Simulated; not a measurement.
# C4H4 at 11 levels of theory: results, times and hardware

C4H4 (SMILES C=C=C=C) has 8 atoms, and is taken here as neutral and with spin multiplicity 1. A run at the CCSD(T)/def2-TZVPP level (180 basis functions) finished in 29 s, on 2 threads of an Arm Neoverse V2. Every run below took under a minute.

Neighbour distances: C–C 1.26 to 1.31 Å, C–H 1.09 Å. Single points, computed with an electronic-structure code. Each one ran with 2 threads of an Arm Neoverse V2.

| Method | Basis | Energy (hartree) | Correlation energy (hartree) | HOMO–LUMO gap (eV) | Wall time | Notes |
| --- | --- | --- | --- | --- | --- | --- |
| LDA | def2-TZVPP (180 functions) | −153.33488 | – | 3.62 | 0.75 s |  |
| BLYP-D4 | def2-TZVPP (180 functions) | −154.74150 | – | 3.63 | 1.3 s |  |
| B97M-V | def2-TZVPP (180 functions) | −154.79468 | – | 4.00 | 4.8 s |  |
| r²SCAN-D4 | def2-TZVPP (180 functions) | −154.69151 | – | 3.94 | 2.7 s | also forces |
| HSE06-D4 | def2-TZVPP (180 functions) | −154.58413 | – | 4.73 | 1.9 s |  |
| PBE0-D4 | def2-TZVPP (180 functions) | −154.59309 | – | 5.49 | 1.6 s |  |
| ωB97X-V | def2-TZVPP (180 functions) | −154.72864 | – | 9.73 | 4.6 s |  |
| B2PLYP | def2-TZVPP (180 functions) | −154.64463 | – | – | 3.3 s | 4 frozen orbitals |
| MP2 | def2-QZVPP (348 functions) | −154.41775 | −0.65984 | – | 12 s | 4 frozen orbitals |
| RPA@PBE | def2-TZVPP (180 functions) | −154.72934 | −1.01643 | – | 3.0 s | 4 frozen orbitals |
| CCSD(T) | def2-TZVPP (180 functions) | −154.43360 | −0.68211 | – | 29 s | 4 frozen orbitals |

With matching settings and hardware, B2PLYP/def2-TZVPP took about 2.5 times as long as BLYP-D4/def2-TZVPP, RPA@PBE/def2-TZVPP about 2.3 times and CCSD(T)/def2-TZVPP about 22 times. No ratio to BLYP-D4/def2-TZVPP is drawn for r²SCAN-D4/def2-TZVPP or MP2/def2-QZVPP, since the runs differ in settings.

The CCSD(T)/def2-TZVPP run was launched with `dft run in.yaml --threads 2 --pin off --events-out ev --progress --plain --max-ram 4352MiB`.

Each time is the wall time of a single run on a host shared with other jobs, which makes it rough. The program was a development build of December 2026, and later builds may differ in speed. Unless noted, its times include a search for a lower state from other starts. The results hold for the settings shown, and need not be converged.
